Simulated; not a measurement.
# What PBE and CCSD(T) cost for CuH4O4

CuH4O4 has 9 atoms, and is taken here with a charge of −1 and with spin multiplicity 1. A run at the CCSD(T)/def2-SVPD level (158 basis functions) finished in 57 s, on 4 threads of an Arm Neoverse V1, building on an earlier run. Every run below took under a minute.

Neighbour distances: Cu–O 1.83 Å, O–H 0.96 Å. Single points, run with an electronic-structure code. Settings: no search from other starts; started from an earlier run. Each run used 4 threads of an Arm Neoverse V1.

| Method | Basis | Energy (hartree) | Correlation energy (hartree) | HOMO–LUMO gap (eV) | Wall time | Notes |
| --- | --- | --- | --- | --- | --- | --- |
| PBE-D4 | def2-TZVPD (244 functions) | −1943.50647 | – | 1.77 | 3.5 s | also forces |
| r²SCAN-D4 | def2-TZVPD (244 functions) | −1943.90297 | – | 2.13 | 6.0 s |  |
| HF | def2-TZVPD (244 functions) | −1940.81929 | – | 12.24 | 3.2 s |  |
| B3LYP-D4 | def2-TZVPD (244 functions) | −1944.09791 | – | 4.04 | 5.5 s |  |
| PBE0-D4 | def2-TZVPD (244 functions) | −1943.46254 | – | 4.60 | 5.5 s |  |
| ωB97M-V | def2-TZVPD (244 functions) | −1943.83809 | – | 9.13 | 15 s |  |
| B2PLYP | def2-TZVPD (244 functions) | −1943.54002 | – | – | 9.0 s | 13 frozen orbitals |
| MP2 | def2-TZVPD (244 functions) | −1942.27698 | −1.45768 | – | 8.0 s | 13 frozen orbitals |
| RPA@PBE | def2-TZVPD (244 functions) | −1942.84243 | −2.15534 | – | 9.0 s | 13 frozen orbitals |
| CCSD(T) | def2-SVPD (158 functions) | −1941.47721 | −1.24039 | – | 57 s | 13 frozen orbitals |

No ratio to PBE-D4/def2-TZVPD is drawn for the higher levels, since the runs differ in settings.

The CCSD(T)/def2-SVPD run was launched with `dft run in.yaml --threads 4 --pin off --events-out ev --progress --plain --max-ram 3916MiB`.

Times are wall-clock times, each measured once on a shared host, where other jobs can slow it. The program was a development build of December 2026, and later builds may differ in speed. The results hold for the settings shown, and need not be converged.
